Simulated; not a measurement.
# How long does r²SCAN take for RuF4?

The system is a crystal of composition RuF4. A run at the r²SCAN level (5 atoms, 6×6×8 k mesh) needed 68 s, on 1 thread of an Intel Xeon Platinum 8259CL (Cascade Lake). Every run below took under five minutes.

Starting cell: 5 atoms, space group Cmmm, edges of 4.668, 4.668 and 2.724 Å, angles of 90°, 90° and 100.4°, 11.68 Å³ per atom. Relaxation of cell and atoms, run with an electronic-structure code. Further output: populations. Settings: plane waves to 420 eV with PAW; a 3×3×4 k mesh; spin-polarised. PBE took 36 s on 1 thread of an Intel Xeon Platinum 8259CL (Cascade Lake). Result: relaxed volume 15.37 Å³/atom, gap 0.94 eV, net moment 2.00 μB.

Another cell: 5 atoms, space group Cmmm, edges of 5.221, 5.221 and 3.152 Å, angles of 90°, 90° and 101.7°, 16.83 Å³ per atom. Single point with forces, stress and populations, computed with an electronic-structure code. Settings: plane waves to 500 eV with PAW; a 6×6×8 k mesh; spin-polarised. r²SCAN took 68 s on 1 thread of an Intel Xeon Platinum 8259CL (Cascade Lake). Result: gap 1.53 eV, pressure −3.2 GPa, largest force 0.454 eV/Å, net moment 2.00 μB.

The r²SCAN run was launched with `dft run input.yaml --threads 1 --pin off --max-ram 2560MiB --backend cpu --events-out ev --progress --plain --runs-dir out`.

Times are wall-clock times, each measured once on a host shared with other jobs, which makes it rough. The times of the program are those of a development build of December 2026. With spin, its times can include a search for a lower state. Gaps are read on the k mesh, which can miss the band edges. Some runs may not have reached the lowest state. Results belong to these settings; their convergence is not shown here.
